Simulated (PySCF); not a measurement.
# LaH2: results and run times by method

LaH2 has 3 atoms, and is taken here as neutral and with spin multiplicity 1. A run at the CAM-B3LYP level (41 basis functions) needed 0.80 s in PySCF, on 2 threads of an Arm Neoverse V2, building on an earlier run. Every run below took under ten seconds.

Neighbour distances: La–H 2.25 Å. Single points with forces, run with PySCF 2.14.0. Settings: La lcecp-0-SVP with ECP47, H def2-SVP (41 functions); density fitting; one f electron in the core, outside the multiplicity; started from an earlier run. Each one ran with 2 threads of an Arm Neoverse V2.
- CAM-B3LYP: 0.80 s; energy −27.17384 hartree, HOMO–LUMO gap 5.60 eV, dipole 7.36 D
- ωB97X: 0.80 s; energy −27.21063 hartree, HOMO–LUMO gap 7.61 eV, dipole 7.68 D

No cost ratio is given, because of a start from an earlier run.

The CAM-B3LYP run was launched with `OMP_NUM_THREADS=2 python run.py`.

Times are wall-clock times, each measured once on a host shared with other jobs, which makes it rough. Results belong to these settings; their convergence is not shown here.
